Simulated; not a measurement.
The cost of calculations on BNH4OCl

BNH4OCl has 8 atoms, and is taken here as neutral and with spin multiplicity 2. A run at the CCSD(T)/def2-SVP level (80 basis functions) took 43 s, on 1 thread of an AMD EPYC (Zen 3). Every run below took under a minute.

Neighbour distances include: B–Cl 1.83 Å, N–O 1.31 Å, B–N 1.93 Å, N–H 1.03 Å. Single points, computed with an electronic-structure code. Settings: unrestricted. Each run used 1 thread of an AMD EPYC (Zen 3).

Method   Basis                       Energy (hartree)  Correlation energy (hartree)  Wall time  Notes
MP2      def2-TZVPP (191 functions)  −616.56674        −0.72022                      42 s       8 frozen orbitals
CCSD(T)  def2-SVP (80 functions)     −616.11978        −0.61858                      43 s       8 frozen orbitals

No cost ratio is given, since the runs differ in settings.

Another geometry was used too. Neighbour distances include: B–Cl 1.80 Å, N–O 1.34 Å, B–N 1.64 Å, N–H 1.03 Å. Single point, run with an electronic-structure code. Settings: def2-SVP (80 functions); unrestricted; no search from other starts. r²SCAN-D4 took 8.4 s on 1 thread of an AMD EPYC (Zen 3). Result: energy −616.97905 hartree.

The CCSD(T)/def2-SVP run was launched with:
    dft run input.yaml --threads 1 --pin off --max-ram 2610MiB --events-out events.jsonl --progress --plain --runs-dir runs

Each time is the wall time of a single run on a shared host, where other jobs can slow it. The times of the program are those of a development build of December 2026. Unless noted, its times include a search for a lower state from other starts. The results hold for the settings shown, and need not be converged.
